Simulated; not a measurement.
# How long does HSE06 take for C8H14Ge?

C8H14Ge has 23 atoms, and is taken here with a charge of +1 and with spin multiplicity 2. A run at the HSE06-D4/def2-TZVP level (380 basis functions) finished in 56 s, on 4 threads of an Arm Neoverse V2, building on an earlier run. Every run below took under five minutes.

Neighbour distances: Ge–C 1.95 to 1.97 Å, C–C 1.34 to 1.53 Å, C–H 1.10 Å. Single points, computed with an electronic-structure code. Settings: def2-TZVP (380 functions); unrestricted; no search from other starts. Each one ran with 4 threads of an Arm Neoverse V2.
- PBE-D4 (started from an earlier run): 18 s; energy −2389.27719 hartree
- HSE06-D4 (started from an earlier run): 56 s; energy −2389.34224 hartree
- PBE0-D4: 69 s; energy −2389.36091 hartree

No ratio to PBE-D4 is drawn for HSE06-D4 or PBE0-D4, because of different settings or a start from an earlier run.

The HSE06-D4 run was launched with `dft run in.yaml --threads 4 --pin off --events-out ev --progress --plain --max-ram 6963MiB`.

Times are wall-clock times, each measured once on a shared host, where other jobs can slow it. The program was a development build of December 2026, and later builds may differ in speed. Results belong to these settings; their convergence is not shown here.
